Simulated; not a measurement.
# PtGe63 at 2 levels of theory: results, times and hardware

The system is a supercell of composition PtGe63 with a charge of +1 per cell. A run at the HSE06 level (64 atoms, 1×1×1 shifted k mesh) took 84 s, on one NVIDIA GB200 GPU and 8 threads of an Arm Neoverse V2. Every run below took under five minutes.

Cell: 64 atoms, edges of 11.351 Å, angles of 90°, 22.85 Å³ per atom. Single point with forces, populations and analysis of states, run with an electronic-structure code. Settings: plane waves to 420 eV with PAW; a 1×1×1 shifted k mesh; spin-polarised; symmetry off. HSE06 took 84 s on one NVIDIA GB200 GPU and 8 threads of an Arm Neoverse V2. Result: largest force 0.283 eV/Å.

At one k point in this cell, the results of HSE06 may be off.

Starting cell: 64 atoms, edges of 11.351 Å, angles of 90°, 22.85 Å³ per atom. Its atoms' positions may differ from those above. Relaxation of the atoms, computed with an electronic-structure code. Further output: populations. Settings: plane waves to 420 eV with PAW; a 1×1×1 shifted k mesh; spin-polarised; symmetry off. PBEsol took 6.8 s on one NVIDIA GB200 GPU and 8 threads of an Arm Neoverse V2. Result: gap 0.10 eV, net moment 1.00 μB.

The HSE06 run was launched with `dft run in.yaml --threads 8 --pin off --max-ram 118750MiB --runs-dir r --events-out ev --progress --plain --backend cuda --devices 0, --max-vram 170GiB`.

Times are wall-clock times, each measured once on a host shared with other jobs, which makes it rough. Other jobs may have used the GPU too. The program was a development build of December 2026, and later builds may differ in speed. With spin, its times can include a search for a lower state. Gaps lie between the cell's highest filled and lowest empty level on the k mesh. Results belong to these settings; their convergence is not shown here.
